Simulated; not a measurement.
# Timings for Sb2Se3: PBE, HSE06 and more

The system is a crystal of composition Sb2Se3. A run at the HSE06 level (20 atoms, 2×4×2 k mesh) took 6.4 min, on one NVIDIA H100 GPU and 2 threads of an AMD EPYC 7R13 (Zen 3). Every run below took under ten minutes.

Cell: 20 atoms, space group Pnma, edges of 12.023, 3.989 and 11.587 Å, angles of 90°, 27.78 Å³ per atom. Single points with forces, stress and bands on a path, computed with an electronic-structure code. Settings: no spin polarisation. Each one ran with one NVIDIA H100 GPU and 2 threads of an AMD EPYC 7R13 (Zen 3).
- PBE (plane waves to 420 eV with PAW; 2×6×2 mesh; also fields on a grid): 27 s; gap 0.97 eV, pressure 2.1 GPa, largest force 0.274 eV/Å
- r²SCAN (plane waves to 500 eV with PAW; 2×6×2 mesh): 12 s; gap 1.18 eV, pressure 0.9 GPa, largest force 0.040 eV/Å
- HSE06 (plane waves to 420 eV with PAW; 2×4×2 mesh): 6.4 min; gap 1.46 eV, pressure 0.0 GPa, largest force 0.221 eV/Å
- PBE0 (plane waves to 420 eV with PAW; 2×4×2 mesh): 7.8 min; gap 2.05 eV, pressure −0.1 GPa, largest force 0.267 eV/Å

No ratio to PBE is drawn for r²SCAN, HSE06 or PBE0, since the runs differ in settings.

Starting cell: 20 atoms, space group Pnma, edges of 12.362, 4.002 and 11.714 Å, angles of 90°, 28.97 Å³ per atom. Relaxations of cell and atoms, computed with an electronic-structure code. Settings: a 4×8×4 k mesh; no spin polarisation.
- PBE (plane waves to 420 eV with PAW (an earlier set)): 4.3 min on 8 threads of an AMD EPYC 9R45 (Zen 5); relaxed volume 29.95 Å³/atom, gap 0.81 eV
- r²SCAN (plane waves to 500 eV with PAW (an earlier set)): 7.7 min on 8 threads of an Intel Xeon 6975P-C (Granite Rapids); relaxed volume 29.29 Å³/atom, gap 1.20 eV

No cost ratio is given, since the runs differ in hardware and settings.

The r²SCAN (relaxation) run was launched with `dft run input.yaml --threads 8 --pin off --max-ram 22528MiB --backend cpu --events-out ev --progress --plain --runs-dir out`.

Times are wall-clock times, each measured once on a shared host, where other jobs can slow it. Other jobs may have used the GPU too. The times of the program are those of a development build of December 2026. Gaps are read on the k mesh, which can miss the band edges. Results belong to these settings; their convergence is not shown here.
